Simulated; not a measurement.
# Ga2N2 at 3 levels of theory: results, times and hardware

Ga2N2 has 4 atoms, and is taken here with a charge of −1 and with spin multiplicity 2. A run at the PBE0-D4/def2-TZVPD level (182 basis functions) needed 13 s, on 2 threads of an Arm Neoverse V1, building on an earlier run. Every run below took under a minute.

Neighbour distances: Ga–N 2.18 to 2.41 Å, N–N 1.17 Å. Single points, computed with an electronic-structure code. Settings: def2-TZVPD (182 functions); unrestricted; no search from other starts; started from an earlier run. Each run used 2 threads of an Arm Neoverse V1.

| Method | Energy (hartree) | Wall time |
| --- | --- | --- |
| PBE-D4 | −3958.59143 | 6.0 s |
| r²SCAN-D4 | −3959.19301 | 16 s |
| PBE0-D4 | −3958.63910 | 13 s |

No ratio to PBE-D4 is drawn for r²SCAN-D4 or PBE0-D4, because of a start from an earlier run. The highest filled level lies above zero in at least one run, where the extra charge is then held only by the finite basis.

The PBE0-D4 run was launched with `dft run in.yaml --threads 2 --pin off --events-out ev --progress --plain --max-ram 4352MiB`.

Each time is the wall time of a single run on a shared host, where other jobs can slow it. The program was a development build of December 2026, and later builds may differ in speed. The results hold for the settings shown, and need not be converged.
